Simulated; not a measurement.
# CH2BS: results and run times by method

CH2BS has 5 atoms, and is taken here with a charge of +1 and with spin multiplicity 1. A run at the CCSD(T)/def2-TZVPP level (132 basis functions) took 7.0 s, on 2 threads of an Arm Neoverse V2. Every run below took under ten seconds.

Neighbour distances: B–S 1.61 Å, B–C 1.48 Å, C–H 1.09 Å. Single points, run with an electronic-structure code. Settings: def2-TZVPP (132 functions). Each one ran with 2 threads of an Arm Neoverse V2.
- PBE-D4: 1.1 s; energy −461.75087 hartree
- r²SCAN-D4: 2.4 s; energy −461.93982 hartree
- B3LYP-D4: 1.1 s; energy −462.03886 hartree
- PBE0-D4: 1.1 s; energy −461.78054 hartree, HOMO–LUMO gap 2.90 eV
- ωB97M-V: 3.5 s; energy −461.95073 hartree
- CCSD(T) (7 frozen orbitals): 7.0 s; energy −461.38134 hartree, correlation energy −0.45420 hartree

With matching settings and hardware, r²SCAN-D4 took about 2.1 times as long as PBE-D4, ωB97M-V about 3.0 times and CCSD(T) about 6.1 times.

The CCSD(T) run was launched with `dft run in.yaml --threads 2 --pin off --events-out ev --progress --plain --max-ram 4352MiB`.

Each time is the wall time of a single run on a shared host, where other jobs can slow it. The times of the program are those of a development build of December 2026. Unless noted, its times include a search for a lower state from other starts. The results hold for the settings shown, and need not be converged.
